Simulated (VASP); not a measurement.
# How long does PBE0 take for CuPbTe?

The system is a crystal of composition CuPbTe. A run at the PBE0 level (6 atoms, 3×3×1 k mesh) took 12 min in VASP, with 1 MPI rank on an Intel Xeon Platinum 8488C (Sapphire Rapids).

Cell: 6 atoms, space group P6_3/mmc, edges of 4.293, 4.293 and 9.578 Å, angles of 90°, 90° and 60°, 25.48 Å³ per atom. Single points with forces, stress and fields on a grid, computed with VASP 6.6.1. Settings: no spin polarisation.
- PBE (plane waves to 600 eV with PAW (Cu, Pb_d, Te); 5×5×2 mesh): 2.2 min with 1 MPI rank on an AMD EPYC (Zen 5); no gap, pressure 3.8 GPa, largest force 0.002 eV/Å
- PBE0 (plane waves to 520 eV with PAW (Cu, Pb_d, Te); 3×3×1 mesh): 12 min with 1 MPI rank on an Intel Xeon Platinum 8488C (Sapphire Rapids); gap 0.87 eV, pressure 4.8 GPa, largest force 0.553 eV/Å

No cost ratio is given, since the runs differ in hardware and settings. The time of PBE0 includes a first step with PBE, which took 23 s.

Each step of the PBE0 run was launched with `mpirun -np 1 vasp_std > vasp.out`.

Each time is the wall time of a single run on a host shared with other jobs, which makes it rough. Gaps are read on the k mesh, which can miss the band edges. The results hold for the settings shown, and need not be converged.
